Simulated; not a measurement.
# What PBE and CCSD(T) cost for CH3NO3Ru

CH3NO3Ru has 9 atoms, and is taken here as neutral and with spin multiplicity 1. A run at the CCSD(T)/def2-TZVP level (213 basis functions) needed 5.3 min, on 4 threads of an Arm Neoverse V2, building on an earlier run.

Neighbour distances: Ru–O 1.70 Å, Ru–N 1.70 Å, C–N 1.40 Å, C–H 1.11 Å. Single points, computed with an electronic-structure code. Settings: def2-TZVP (213 functions); no search from other starts; core potential; started from an earlier run. Each one ran with 4 threads of an Arm Neoverse V2.

| Method | Energy (hartree) | Correlation energy (hartree) | HOMO–LUMO gap (eV) | Dipole (D) | Wall time | Notes |
| --- | --- | --- | --- | --- | --- | --- |
| PBE-D4 | −415.07603 | – | 2.71 | 4.66 | 2.4 s | also forces |
| r²SCAN-D4 | −415.23870 | – | 2.89 | – | 4.0 s |  |
| HF | −412.53819 | – | 10.47 | – | 4.9 s |  |
| LC-ωPBE | −415.05261 | – | 9.00 | – | 2.7 s |  |
| PBE0-D4 | −414.92877 | – | 4.52 | – | 2.8 s |  |
| r²SCAN0-D4 | −415.04076 | – | 4.64 | – | 4.9 s |  |
| RPA@PBE | −415.01680 | −2.57387 | – | – | 6.0 s | 5 frozen orbitals |
| CCSD(T) | −414.42346 | −1.88527 | – | – | 5.3 min | 5 frozen orbitals |

No ratio to PBE-D4 is drawn for the higher levels, since the runs differ in settings.

The CCSD(T) run was launched with `dft run in.yaml --threads 4 --pin off --events-out ev --progress --plain --max-ram 4787MiB`.

Times are wall-clock times, each measured once on a host shared with other jobs, which makes it rough. The program was a development build of December 2026, and later builds may differ in speed. Results belong to these settings; their convergence is not shown here.
